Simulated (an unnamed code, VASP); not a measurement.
# The cost of calculations on La8Ga7O24

The system is a supercell of composition La8Ga7O24 with a charge of −2 per cell. A run at the HSE06 level (39 atoms, 1×1×1 shifted k mesh) took 46 s in the unnamed code, on one NVIDIA H100 GPU and 2 threads of an AMD EPYC 7R13 (Zen 3).

Cell: 39 atoms, edges of 7.729 Å, angles of 90°, 11.84 Å³ per atom. Single point with forces, populations and analysis of states, run with the unnamed code. Settings: plane waves to 420 eV with PAW; a 1×1×1 shifted k mesh; spin-polarised; symmetry off. HSE06 took 46 s on one NVIDIA H100 GPU and 2 threads of an AMD EPYC 7R13 (Zen 3). Result: gap 0.68 eV, largest force 0.294 eV/Å, net moment 1.00 μB.

At one k point in this cell, the results of HSE06 may be off.

The cell is the same as above. Single point with forces, stress and populations, run with VASP 6.6.1. Settings: plane waves to 520 eV with PAW (Ga_d, La, O); a 1×1×1 shifted k mesh; spin-polarised; symmetry off; PBEsol. Result: largest force 0.112 eV/Å, net moment 0.59 μB.

The HSE06 run was launched with `dft run in.yaml --threads 2 --pin off --max-ram 30400MiB --runs-dir r --events-out ev --progress --plain --backend cuda --devices 0, --max-vram 18GiB`.

Times are wall-clock times, each measured once on a shared host, where other jobs can slow it. Other jobs may have used the GPU too. The unnamed code was a development build of December 2026, and later builds may differ in speed. With spin, its times can include a search for a lower state. Gaps lie between the cell's highest filled and lowest empty level on the k mesh. The 1×1×1 mesh is coarse, and a denser one would cost more. Results belong to these settings; their convergence is not shown here.
